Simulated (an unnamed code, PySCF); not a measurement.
What r²SCAN and CCSD(T) cost for C5H6ClN3

C5H6ClN3 (SMILES CCc1ncnc(Cl)n1) has 15 atoms, and is taken here as neutral and with spin multiplicity 1. A run at the CCSD(T)/def2-SVP level (160 basis functions) took 70 s in the unnamed code, on 4 threads of an Arm Neoverse V1.

Neighbour distances: C–Cl 1.72 Å, C–N 1.32 to 1.34 Å, C–C 1.49 to 1.53 Å, C–H 1.10 Å. Single points, run with the unnamed code. Hardware for each run: 4 threads of an Arm Neoverse V1.

Method   Basis                       Energy (hartree)  Correlation energy (hartree)  Wall time  Notes
MP2      def2-TZVPP (374 functions)  −817.40485        −1.57131                      15 s       13 frozen orbitals
CCSD(T)  def2-SVP (160 functions)    −816.64316        −1.37212                      70 s       13 frozen orbitals

No cost ratio is given, since the runs differ in settings.

Another geometry was used too. Neighbour distances: C–Cl 1.70 Å, C–N 1.32 to 1.33 Å, C–C 1.49 to 1.52 Å, C–H 1.08 to 1.09 Å. TDDFT calculation with polarisability, computed with PySCF 2.14.0 (with in-house routines). Settings: def2-SVPD (235 functions); density fitting; PBE0 (6 singlets and 2 triplets). Result: lowest singlet excitation 4.67 eV, HOMO–LUMO gap 6.43 eV.

Another geometry was used too. Neighbour distances: C–Cl 1.70 Å, C–N 1.32 to 1.33 Å, C–C 1.49 to 1.53 Å, C–H 1.08 to 1.09 Å. Single point, computed with the unnamed code. Settings: def2-SVP (160 functions); no search from other starts. r²SCAN-D4 took 2.4 s on 4 threads of an Arm Neoverse V1. Result: energy −817.96547 hartree.

The CCSD(T)/def2-SVP run was launched with:
    dft run input.yaml --threads 4 --pin off --max-ram 7830MiB --events-out events.jsonl --progress --plain --runs-dir runs

Times are wall-clock times, each measured once on a host shared with other jobs, which makes it rough. The unnamed code was a development build of December 2026, and later builds may differ in speed. Unless noted, its times include a search for a lower state from other starts. Results belong to these settings; their convergence is not shown here.
